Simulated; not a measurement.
# CH4NZn at 6 levels of theory: results, times and hardware

CH4NZn has 7 atoms, and is taken here with a charge of +1 and with spin multiplicity 1. A run at the CCSD(T)/def2-TZVPP level (182 basis functions) needed 62 s, on 2 threads of an Arm Neoverse V1. Every run below took under five minutes.

Neighbour distances: C–N 1.13 Å, N–H 1.09 Å, C–H 1.08 Å, H–H 0.75 Å. No bond of normal length joins CH2N, Zn and H2, which come within 2.19 Å. Single points, computed with an electronic-structure code. Settings: def2-TZVPP (182 functions). Each run used 2 threads of an Arm Neoverse V1.
- PBE-D4: 2.0 s; energy −1873.94694 hartree
- r²SCAN-D4: 4.2 s; energy −1874.24992 hartree
- B3LYP-D4: 2.7 s; energy −1874.39825 hartree
- PBE0-D4: 2.9 s; energy −1873.96155 hartree, HOMO–LUMO gap 4.28 eV
- ωB97M-V: 9.0 s; energy −1874.18502 hartree
- CCSD(T) (11 frozen orbitals): 62 s; energy −1873.01484 hartree, correlation energy −0.87248 hartree

At the same numerical settings on the same kind of machine, r²SCAN-D4 took about 2.1 times as long as PBE-D4, ωB97M-V about 4.6 times and CCSD(T) about 32 times.

The CCSD(T) run was launched with `dft run in.yaml --threads 2 --pin off --events-out ev --progress --plain --max-ram 4352MiB`.

Each time is the wall time of a single run on a host shared with other jobs, which makes it rough. The times of the program are those of a development build of December 2026. Unless noted, its times include a search for a lower state from other starts. The results hold for the settings shown, and need not be converged.
